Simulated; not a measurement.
CAuFOS: results and run times by method

CAuFOS (SMILES O=C(F)[S][Au]) has 5 atoms, and is taken here as neutral and with spin multiplicity 3, which need not be its ground state. A run at the PBE0/def2-TZVPD level (206 basis functions) took 2.8 min, on 1 thread of an AMD EPYC (Zen 3).

Neighbour distances: Au–S 2.28 Å, C–S 1.76 Å, C–F 1.34 Å, C–O 1.18 Å. Single point, computed with an electronic-structure code. Settings: def2-TZVPD (206 functions); unrestricted; core potential. PBE0 took 2.8 min on 1 thread of an AMD EPYC (Zen 3). Result: energy −746.78994 hartree.

Another geometry was used too. Neighbour distances: Au–S 2.30 Å, C–S 1.72 Å, C–F 1.38 Å, C–O 1.18 Å. Single point, run with an electronic-structure code. Settings: def2-SVP (92 functions); unrestricted; no search from other starts; core potential. r²SCAN-D4 took 24 s on 1 thread of an AMD EPYC (Zen 3). Result: energy −746.68730 hartree.

The PBE0/def2-TZVPD run was launched with:
    dft run input.yaml --threads 1 --pin off --max-ram 2610MiB --events-out events.jsonl --progress --plain --runs-dir runs

Each time is the wall time of a single run on a shared host, where other jobs can slow it. The times of the program are those of a development build of December 2026. Unless noted, its times include a search for a lower state from other starts. The results hold for the settings shown, and need not be converged.
